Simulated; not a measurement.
Zn8Se5S3 at 2 levels of theory: results, times and hardware

The system is a periodic cell of composition Zn8Se5S3. A run at the HSE06 level (64 atoms, 1×1×1 k mesh) took 41 s, on one NVIDIA GB300 GPU and 8 threads of an Arm Neoverse V2.

Cell: 64 atoms, space group P1, edges of 11.056 Å, angles of 90°, 21.12 Å³ per atom. Single point with forces, populations and analysis of states, computed with an electronic-structure code. Settings: plane waves to 420 eV with PAW; a 1×1×1 k mesh; no spin polarisation. HSE06 took 41 s on one NVIDIA GB300 GPU and 8 threads of an Arm Neoverse V2. Result: gap 2.78 eV, largest force 0.074 eV/Å.

Starting cell: 64 atoms, space group P1, edges of 11.056 Å, angles of 90°, 21.12 Å³ per atom. Its atoms' positions may differ from those above. Relaxation of the atoms and part of the cell, computed with an electronic-structure code. Further output: populations. Settings: plane waves to 420 eV with PAW; a 1×1×1 shifted k mesh; no spin polarisation; symmetry off. PBEsol took 8.9 s on one NVIDIA GB300 GPU and 8 threads of an Arm Neoverse V2. Result: relaxed volume 21.12 Å³/atom, gap 2.57 eV.

The HSE06 run was launched with:
    dft run in.yaml --threads 8 --pin off --max-ram 118750MiB --runs-dir r --events-out ev --progress --plain --backend cuda --devices 0,

Times are wall-clock times, each measured once on a shared host, where other jobs can slow it. Other jobs may have used the GPU too. The times of the program are those of a development build of December 2026. Gaps are read on the k mesh, which can miss the band edges. The results hold for the settings shown, and need not be converged.
